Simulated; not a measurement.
# The cost of calculations on Zn16Sn16P33

The system is a supercell of composition Zn16Sn16P33. A run at the HSE06 level (65 atoms, 1×1×1 shifted k mesh) needed 52 s, on one NVIDIA GB200 GPU and 8 threads of an Arm Neoverse V2. Every run below took under a minute.

Cell: 65 atoms, edges of 11.244, 11.244 and 11.281 Å, angles of 90°, 21.94 Å³ per atom. Single point with forces, populations and analysis of states, computed with an electronic-structure code. Settings: plane waves to 420 eV with PAW; a 1×1×1 shifted k mesh; spin-polarised; symmetry off. HSE06 took 52 s on one NVIDIA GB200 GPU and 8 threads of an Arm Neoverse V2. Result: largest force 0.489 eV/Å.

At one k point in this cell, the results of HSE06 may be off.

Starting cell: 65 atoms, edges of 11.244, 11.244 and 11.281 Å, angles of 90°, 21.94 Å³ per atom. Its atoms' positions may differ from those above. Relaxation of the atoms, computed with an electronic-structure code. Further output: populations. Settings: plane waves to 420 eV with PAW; a 1×1×1 shifted k mesh; spin-polarised; symmetry off. PBEsol took 21 s on one NVIDIA GB200 GPU and 8 threads of an Arm Neoverse V2. Result: gap 0.41 eV, net moment 1.00 μB.

The HSE06 run was launched with `dft run in.yaml --threads 8 --pin off --max-ram 118750MiB --runs-dir r --events-out ev --progress --plain --backend cuda --devices 0, --max-vram 170GiB`.

Each time is the wall time of a single run on a shared host, where other jobs can slow it. Other jobs may have used the GPU too. The times of the program are those of a development build of December 2026. With spin, its times can include a search for a lower state. Gaps lie between the cell's highest filled and lowest empty level on the k mesh. Results belong to these settings; their convergence is not shown here.
